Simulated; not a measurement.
# How long does CCSD(T) take for Bi3Te2?

Bi3Te2 has 5 atoms, and is taken here with a charge of −1 and with spin multiplicity 1. A run at the CCSD(T)/def2-SVPD level (166 basis functions) took 69 s, on 4 threads of an Intel Xeon 6975P-C (Granite Rapids), building on an earlier run. Every run below took under five minutes.

Neighbour distances: Bi–Bi 3.00 to 3.32 Å, Bi–Te 2.89 to 3.16 Å. Single points, computed with an electronic-structure code. Settings: no search from other starts; core potential; started from an earlier run. Each run used 4 threads of an Intel Xeon 6975P-C (Granite Rapids).

| Method | Basis | Energy (hartree) | Correlation energy (hartree) | HOMO–LUMO gap (eV) | Wall time | Notes |
| --- | --- | --- | --- | --- | --- | --- |
| PBE-D4 | def2-TZVPD (286 functions) | −1180.32744 | – | 0.87 | 4.6 s | also forces |
| revPBE-D4 | def2-TZVPD (286 functions) | −1180.57255 | – | 0.89 | 3.0 s |  |
| r²SCAN-D4 | def2-TZVPD (286 functions) | −1180.73868 | – | 1.10 | 6.0 s |  |
| CAM-B3LYP-D4 | def2-TZVPD (286 functions) | −1180.10998 | – | 3.63 | 9.5 s |  |
| PBE0-D4 | def2-TZVPD (286 functions) | −1180.26561 | – | 2.06 | 7.5 s |  |
| r²SCAN0-D4 | def2-TZVPD (286 functions) | −1180.50263 | – | 2.20 | 9.5 s |  |
| MP2 | def2-TZVPD (286 functions) | −1177.15505 | −2.28373 | – | 12 s | 20 frozen orbitals |
| CCSD(T) | def2-SVPD (166 functions) | −1175.52072 | −0.68634 | – | 69 s | 20 frozen orbitals |

No ratio to PBE-D4/def2-TZVPD is drawn for the higher levels, since the runs differ in settings.

The CCSD(T)/def2-SVPD run was launched with `dft run in.yaml --threads 4 --pin off --events-out ev --progress --plain --max-ram 4787MiB`.

Each time is the wall time of a single run on a shared host, where other jobs can slow it. The program was a development build of December 2026, and later builds may differ in speed. Results belong to these settings; their convergence is not shown here.
